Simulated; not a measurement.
# Timings for La: PBE, r²SCAN and more

The system is a periodic cell of composition La. A run at the r²SCAN level (1 atom, 20×20×20 k mesh) needed 74 s, on 1 thread of an Arm Neoverse V2. Every run below took under five minutes.

Cell: 1 atom, edges of 3.735 Å, angles of 119.9°, 119.9° and 90.1°, 36.89 Å³ per atom. Single points with forces, stress, bands on a path, DOS, Bader charges and populations, computed with an electronic-structure code. Settings: a 20×20×20 k mesh; no spin polarisation. Hardware for each run: 1 thread of an Arm Neoverse V2.
- PBE (plane waves to 420 eV with PAW; also fields on a grid): 34 s; no gap, pressure 0.0 GPa
- PBEsol (plane waves to 420 eV with PAW): 28 s; no gap, pressure −2.2 GPa
- r²SCAN (plane waves to 500 eV with PAW; also fields on a grid): 74 s; no gap, pressure 0.0 GPa

No ratio to PBE is drawn for r²SCAN, since the runs differ in settings.

The r²SCAN run was launched with `dft run input.yaml --threads 1 --pin off --max-ram 2560MiB --backend cpu --events-out ev --progress --plain --runs-dir out`.

Times are wall-clock times, each measured once on a host shared with other jobs, which makes it rough. The program was a development build of December 2026, and later builds may differ in speed. Results belong to these settings; their convergence is not shown here.
